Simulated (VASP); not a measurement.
# Timings for Na2Se: PBEsol and r²SCAN

The system is a periodic cell of composition Na2Se. A run at the r²SCAN level (6 atoms, 4×4×3 shifted k mesh) needed 2.9 min in VASP, with 1 MPI rank on an Intel Xeon 6975P-C (Granite Rapids).

Cell: 6 atoms, space group P1, edges of 5.005, 4.901 and 7.016 Å, angles of 89.9°, 89.2° and 91.9°, 28.66 Å³ per atom. Single points with forces and stress, run with VASP 6.6.1. Settings: plane waves to 520 eV with PAW (Na_pv, Se); a 4×4×3 shifted k mesh; no spin polarisation. Each one ran with 1 MPI rank on an Intel Xeon 6975P-C (Granite Rapids).
- PBEsol: 46 s; gap 2.27 eV, pressure 2.2 GPa, largest force 4.884 eV/Å
- r²SCAN: 2.9 min; gap 2.83 eV, pressure 2.2 GPa, largest force 5.136 eV/Å

No ratio is drawn from the two times, since the runs differ in settings. The gap is 0.56 eV wider with r²SCAN than with PBEsol. The forces show that the atoms are well away from equilibrium. The time of r²SCAN includes a first step with PBE, which took 35 s.

Each step of the r²SCAN run was launched with `mpirun -np 1 vasp_std > vasp.out`.

Times are wall-clock times, each measured once on a shared host, where other jobs can slow it. Gaps are read on the k mesh, which can miss the band edges. Results belong to these settings; their convergence is not shown here.
